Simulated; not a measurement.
# The cost of calculations on C2H6Cl2Ti

C2H6Cl2Ti has 11 atoms, and is taken here as neutral and with spin multiplicity 3, which need not be its ground state. A run at the CCSD(T)/def2-SVP level (125 basis functions) needed 3.0 min, on 2 threads of an Arm Neoverse V2.

Neighbour distances: Ti–Cl 2.23 Å, Ti–C 2.18 Å, Ti–H 2.37 Å, C–H 1.09 to 1.11 Å. Single points, computed with an electronic-structure code. Settings: unrestricted. Each run used 2 threads of an Arm Neoverse V2.

| Method | Basis | Energy (hartree) | Correlation energy (hartree) | Wall time | Notes |
| --- | --- | --- | --- | --- | --- |
| MP2 | def2-TZVPP (294 functions) | −1847.88864 | −1.11408 | 2.1 min | 17 frozen orbitals |
| CCSD(T) | def2-SVP (125 functions) | −1847.16302 | −0.91056 | 3.0 min | 17 frozen orbitals |

No ratio is drawn from the two times, since the runs differ in settings.

The CCSD(T)/def2-SVP run was launched with `dft run input.yaml --threads 2 --pin off --max-ram 5220MiB --events-out events.jsonl --progress --plain --runs-dir runs`.

Each time is the wall time of a single run on a shared host, where other jobs can slow it. The program was a development build of December 2026, and later builds may differ in speed. Unless noted, its times include a search for a lower state from other starts. Results belong to these settings; their convergence is not shown here.
